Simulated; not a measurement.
# The cost of calculations on KTiS2

The system is a crystal of composition KTiS2. A run at the r²SCAN level (4 atoms, 12×12×12 k mesh) needed 39 s, on 1 thread of an Arm Neoverse V2. Every run below took under a minute.

Cell: 4 atoms, space group R-3m, edges of 7.597 Å, angles of 27.9°, 21.19 Å³ per atom. Single points with forces and stress, computed with an electronic-structure code. Settings: a 12×12×12 k mesh; no spin polarisation. Hardware for each run: 1 thread of an Arm Neoverse V2.

| Method | Basis | Gap (eV) | Pressure (GPa) | Largest force (eV/Å) | Wall time |
| --- | --- | --- | --- | --- | --- |
| PBE | PAW, 420 eV | none | −1.0 | 0.029 | 14 s |
| r²SCAN | PAW, 500 eV | none | −1.9 | 0.020 | 39 s |

No ratio is drawn from the two times, since the runs differ in settings.

The r²SCAN run was launched with `dft run input.yaml --threads 1 --pin off --max-ram 2560MiB --backend cpu --events-out ev --progress --plain --runs-dir out`.

Times are wall-clock times, each measured once on a host shared with other jobs, which makes it rough. The program was a development build of December 2026, and later builds may differ in speed. Results belong to these settings; their convergence is not shown here.
